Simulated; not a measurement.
What PBE and CCSD(T) cost for CH6AlBr

CH6AlBr has 9 atoms, and is taken here as neutral and with spin multiplicity 1. A run at the CCSD(T)/def2-TZVPP level (205 basis functions) finished in 60 s, on 4 threads of an Arm Neoverse V1.

Neighbour distances include: Al–Br 2.82 Å, Al–C 1.96 Å, Br–H 1.42 Å, Al–H 1.59 Å. The geometry need not be a minimum. Single points, run with an electronic-structure code. Hardware for each run: 4 threads of an Arm Neoverse V1.

Method     Basis                       Energy (hartree)  Correlation energy (hartree)  HOMO–LUMO gap (eV)  Wall time  Notes
BLYP-D4    def2-TZVPP (205 functions)  −2858.31807       –                             –                   1.6 s
PBE-D4     def2-TZVPP (205 functions)  −2857.72343       –                             –                   1.4 s
B97M-V     def2-TZVPP (205 functions)  −2857.80046       –                             –                   7.0 s
r²SCAN-D4  def2-TZVPP (205 functions)  −2858.24250       –                             –                   3.5 s
HF         STO-3G (38 functions)       −2824.56012       –                             –                   0.10 s
B3LYP-D4   def2-TZVPP (205 functions)  −2858.38361       –                             –                   1.9 s
PBE0-D4    def2-TZVPP (205 functions)  −2857.84841       –                             6.78                2.2 s
ωB97M-V    def2-TZVPP (205 functions)  −2858.11219       –                             –                   7.0 s
B2PLYP     def2-TZVPP (205 functions)  −2857.76708       –                             –                   3.8 s      15 frozen orbitals
MP2        def2-QZVPP (396 functions)  −2856.67017       −0.90375                      –                   14 s       15 frozen orbitals
RPA@PBE    def2-TZVPP (205 functions)  −2856.62792       −0.96001                      –                   3.4 s      15 frozen orbitals
CCSD(T)    def2-TZVPP (205 functions)  −2856.33527       −0.62783                      –                   60 s       15 frozen orbitals

On like hardware and at like settings, B2PLYP/def2-TZVPP took about 2.6 times as long as PBE-D4/def2-TZVPP, RPA@PBE/def2-TZVPP about 2.3 times and CCSD(T)/def2-TZVPP about 41 times. No ratio to PBE-D4/def2-TZVPP is drawn for MP2/def2-QZVPP, since the runs differ in settings.

The CCSD(T)/def2-TZVPP run was launched with:
    dft run in.yaml --threads 4 --pin off --events-out ev --progress --plain --max-ram 9574MiB

Each time is the wall time of a single run on a host shared with other jobs, which makes it rough. The program was a development build of December 2026, and later builds may differ in speed. Unless noted, its times include a search for a lower state from other starts. Results belong to these settings; their convergence is not shown here.
